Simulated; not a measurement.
Timings for SnHSF: ωB97X and PBE0

SnHSF has 4 atoms, and is taken here with a charge of −1 and with spin multiplicity 2. A run at the PBE0/def2-TZVPD level (151 basis functions) finished in 2.5 s, on 2 threads of an Arm Neoverse V2. Every run below took under ten seconds.

Neighbour distances: Sn–S 2.43 Å, Sn–F 1.95 Å, S–H 1.35 Å. Single point with forces, run with an electronic-structure code. Settings: def2-SVPD (90 functions); restricted open-shell; scalar-relativistic; core potential. ωB97X took 1.7 s on 4 threads of an AMD EPYC 9R45 (Zen 5). Result: energy −713.91311 hartree.

Another geometry was used too. Neighbour distances: Sn–S 2.45 Å, Sn–F 1.97 Å, S–H 1.35 Å. Single point, run with an electronic-structure code. Settings: def2-TZVPD (151 functions); unrestricted; no search from other starts; core potential. PBE0 took 2.5 s on 2 threads of an Arm Neoverse V2. Result: energy −712.88786 hartree.

The PBE0/def2-TZVPD run was launched with:
    dft run input.yaml --threads 2 --pin off --max-ram 5220MiB --events-out events.jsonl --progress --plain --runs-dir runs

Times are wall-clock times, each measured once on a host shared with other jobs, which makes it rough. The times of the program are those of a development build of December 2026. Unless noted, its times include a search for a lower state from other starts. Results belong to these settings; their convergence is not shown here.
